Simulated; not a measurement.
# How long does r²SCAN take for BrF3?

The system is a crystal of composition BrF3. A run at the r²SCAN level (4 atoms, 6×6×6 k mesh) needed 5.0 s, on 1 thread of a virtual AMD Turin (Zen 5). Every run below took under five minutes.

Cell: 4 atoms, space group I4/mmm, edges of 5.109 Å, angles of 135.6°, 135.6° and 64.7°, 16.12 Å³ per atom. Single points with forces and stress, run with an electronic-structure code. Settings: a 6×6×6 k mesh; no spin polarisation.

| Method | Basis | Gap (eV) | Pressure (GPa) | Wall time | Hardware |
| --- | --- | --- | --- | --- | --- |
| PBE | PAW, 420 eV | none | −10.9 | 2.4 s | 1 thread, Arm Neoverse V1 |
| r²SCAN | PAW, 500 eV | none | −14.0 | 5.0 s | 1 thread, virtual AMD Turin (Zen 5) |

No ratio is drawn from the two times, since the runs differ in hardware and settings.

Starting cell: 4 atoms, space group I4/mmm, edges of 4.284 Å, angles of 131.2°, 131.2° and 71.4°, 10.88 Å³ per atom. Relaxation of cell and atoms, run with an electronic-structure code. Settings: plane waves to 500 eV with PAW; an 18×18×18 k mesh; no spin polarisation. r²SCAN took 1.7 min on 1 thread of a virtual AMD Turin (Zen 5). Result: relaxed volume 10.87 Å³/atom, no gap.

The r²SCAN (single point) run was launched with `dft run input.yaml --threads 1 --pin off --max-ram 3072MiB --backend cpu --events-out ev --progress --plain --runs-dir out`.

Times are wall-clock times, each measured once on a shared host, where other jobs can slow it. The times of the program are those of a development build of December 2026. The results hold for the settings shown, and need not be converged.
